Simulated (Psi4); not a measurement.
BHSClF at 4 levels of theory: results, times and hardware

BHSClF (SMILES FB(S)Cl) has 5 atoms, and is taken here as neutral and with spin multiplicity 3, which need not be its ground state. A run at the CCSD/def2-SVPD level (105 basis functions) finished in 1.9 min in Psi4, on 1 thread of an Intel Xeon 6975P-C (Granite Rapids).

Neighbour distances: B–Cl 1.75 Å, B–S 1.79 Å, B–F 1.32 Å, S–H 1.34 Å. Single points, run with Psi4 1.11. Settings: def2-SVPD (105 functions); unrestricted.

Method  Energy (hartree)  Correlation energy (hartree)  Dipole (D)  Wall time  Hardware                                       Notes
revPBE  −983.07007        –                             3.20        21 s       1 thread, Intel Xeon 6975P-C (Granite Rapids)
r²SCAN  −983.15290        –                             3.81        43 s       1 thread, Intel Xeon 6975P-C (Granite Rapids)  also forces
M06-2X  −983.18312        –                             4.84        53 s       1 thread, AMD EPYC 9R45 (Zen 5)                also forces
CCSD    −981.89083        −0.57559                      –           1.9 min    1 thread, Intel Xeon 6975P-C (Granite Rapids)  12 frozen orbitals

No ratio to revPBE is drawn for r²SCAN, M06-2X or CCSD, since the runs differ in hardware or settings.

The CCSD run was launched with:
    psi4 --qcschema bclfhs.json -n 1 --memory 1600MB

Each time is the wall time of a single run on a host shared with other jobs, which makes it rough. The results hold for the settings shown, and need not be converged.
